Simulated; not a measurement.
The cost of calculations on C2H4AlFS

C2H4AlFS has 9 atoms, and is taken here as neutral and with spin multiplicity 1. A run at the CCSD(T)/def2-TZVPP level (233 basis functions) finished in 89 s, on 4 threads of an Arm Neoverse V1. Every run below took under five minutes.

Neighbour distances include: Al–S 2.43 Å, C–S 1.87 Å, Al–C 1.90 to 1.95 Å, C–F 1.35 Å. Single points, computed with an electronic-structure code. Each run used 4 threads of an Arm Neoverse V1.

Method     Basis                       Energy (hartree)  Correlation energy (hartree)  HOMO–LUMO gap (eV)  Dipole (D)  Wall time  Notes
PBE-D4     def2-TZVPP (233 functions)  −818.61762        –                             3.75                1.71        2.3 s      also forces
r²SCAN-D4  def2-TZVPP (233 functions)  −818.97289        –                             4.23                1.85        4.8 s      also forces
B3LYP-D4   def2-TZVPP (233 functions)  −819.16176        –                             5.30                2.03        4.3 s      also forces
PBE0-D4    def2-TZVPP (233 functions)  −818.67550        –                             5.71                –           2.8 s
ωB97X-V    def2-TZVPP (233 functions)  −818.95241        –                             9.81                –           7.5 s
B2PLYP     def2-TZVPP (233 functions)  −818.73794        –                             –                   –           4.9 s      13 frozen orbitals
MP2        def2-QZVPP (431 functions)  −817.89324        −0.90790                      –                   –           17 s       13 frozen orbitals
CCSD(T)    def2-TZVPP (233 functions)  −817.87425        −0.91499                      –                   –           89 s       13 frozen orbitals

On like hardware and at like settings, r²SCAN-D4/def2-TZVPP took about 2.1 times as long as PBE-D4/def2-TZVPP, and B3LYP-D4/def2-TZVPP about 1.9 times. No ratio to PBE-D4/def2-TZVPP is drawn for the other higher levels, since the runs differ in settings.

The CCSD(T)/def2-TZVPP run was launched with:
    dft run in.yaml --threads 4 --pin off --events-out ev --progress --plain --max-ram 10444MiB

Times are wall-clock times, each measured once on a host shared with other jobs, which makes it rough. The program was a development build of December 2026, and later builds may differ in speed. Unless noted, its times include a search for a lower state from other starts. Results belong to these settings; their convergence is not shown here.
